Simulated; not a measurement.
# C5H6Se2 at 3 levels of theory: results, times and hardware

C5H6Se2 (SMILES [SeH]Cc1cc[se]c1) has 13 atoms, and is taken here as neutral and with spin multiplicity 1. A run at the CCSD(T)/def2-SVP level (164 basis functions) needed 87 s, on 4 threads of an Arm Neoverse V1. Every run below took under five minutes.

Neighbour distances: C–Se 1.87 to 2.00 Å, C–C 1.38 to 1.50 Å, Se–H 1.49 Å, C–H 1.10 to 1.11 Å. Single points, computed with an electronic-structure code. Each run used 4 threads of an Arm Neoverse V1.

| Method | Basis | Energy (hartree) | Correlation energy (hartree) | Wall time | Notes |
| --- | --- | --- | --- | --- | --- |
| MP2 | def2-TZVPP (335 functions) | −4993.91377 | −1.36176 | 17 s | 23 frozen orbitals |
| CCSD(T) | def2-SVP (164 functions) | −4992.96807 | −1.22396 | 87 s | 23 frozen orbitals |

No ratio is drawn from the two times, since the runs differ in settings.

Another geometry was used too. Neighbour distances: C–Se 1.85 to 2.00 Å, C–C 1.35 to 1.48 Å, Se–H 1.45 Å, C–H 1.08 to 1.09 Å. Single point, run with an electronic-structure code. Settings: def2-SVP (164 functions); no search from other starts. r²SCAN-D4 took 3.0 s on 4 threads of an Arm Neoverse V1. Result: energy −4996.37614 hartree.

The CCSD(T)/def2-SVP run was launched with `dft run input.yaml --threads 4 --pin off --max-ram 7830MiB --events-out events.jsonl --progress --plain --runs-dir runs`.

Each time is the wall time of a single run on a shared host, where other jobs can slow it. The program was a development build of December 2026, and later builds may differ in speed. Unless noted, its times include a search for a lower state from other starts. Results belong to these settings; their convergence is not shown here.
